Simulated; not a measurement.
Timings for Si2PNH6: LDA, CCSD(T) and more

Si2PNH6 (SMILES [SiH3]N1[SiH2]P1) has 10 atoms, and is taken here as neutral and with spin multiplicity 1. A run at the CCSD(T)/def2-TZVPP level (241 basis functions) took 3.6 min, on 2 threads of an Intel Xeon Platinum 8375C (Ice Lake).

Neighbour distances include: Si–P 2.18 Å, P–N 1.78 Å, Si–N 1.71 to 1.72 Å, P–H 1.44 Å. Single points, run with an electronic-structure code. Each one ran with 2 threads of an Intel Xeon Platinum 8375C (Ice Lake).

Method      Basis                       Energy (hartree)  Correlation energy (hartree)  HOMO–LUMO gap (eV)  Dipole (D)  Wall time  Notes
LDA         def2-TZVPP (241 functions)  −974.69209        –                             4.12                –           2.0 s
revPBE-D4   def2-TZVPP (241 functions)  −978.58024        –                             4.26                –           3.0 s
B97M-V      def2-TZVPP (241 functions)  −978.51739        –                             4.70                –           11 s
r²SCAN-D4   def2-TZVPP (241 functions)  −978.65024        –                             4.67                1.26        7.0 s      also forces
HSE06-D4    def2-TZVPP (241 functions)  −978.30202        –                             5.43                –           5.5 s
PBE0-D4     def2-TZVPP (241 functions)  −978.32574        –                             6.20                –           4.5 s
r²SCAN0-D4  def2-TZVPP (241 functions)  −978.63124        –                             6.48                –           7.0 s
PBE-QIDH    def2-TZVPP (241 functions)  −978.05392        –                             –                   –           8.0 s      16 frozen orbitals
MP2         def2-QZVPP (447 functions)  −977.29159        −0.64647                      –                   –           28 s       16 frozen orbitals
RPA@PBE     def2-TZVPP (241 functions)  −977.62773        −1.07576                      –                   –           6.5 s      16 frozen orbitals
CCSD(T)     def2-TZVPP (241 functions)  −977.29657        −0.68273                      –                   –           3.6 min    16 frozen orbitals

On like hardware and at like settings, PBE-QIDH/def2-TZVPP took about 4.1 times as long as LDA/def2-TZVPP, RPA@PBE/def2-TZVPP about 3.3 times and CCSD(T)/def2-TZVPP about 110 times. No ratio to LDA/def2-TZVPP is drawn for r²SCAN-D4/def2-TZVPP or MP2/def2-QZVPP, since the runs differ in settings.

The CCSD(T)/def2-TZVPP run was launched with:
    dft run in.yaml --threads 2 --pin off --events-out ev --progress --plain --max-ram 4352MiB

Each time is the wall time of a single run on a host shared with other jobs, which makes it rough. The times of the program are those of a development build of December 2026. Unless noted, its times include a search for a lower state from other starts. Results belong to these settings; their convergence is not shown here.
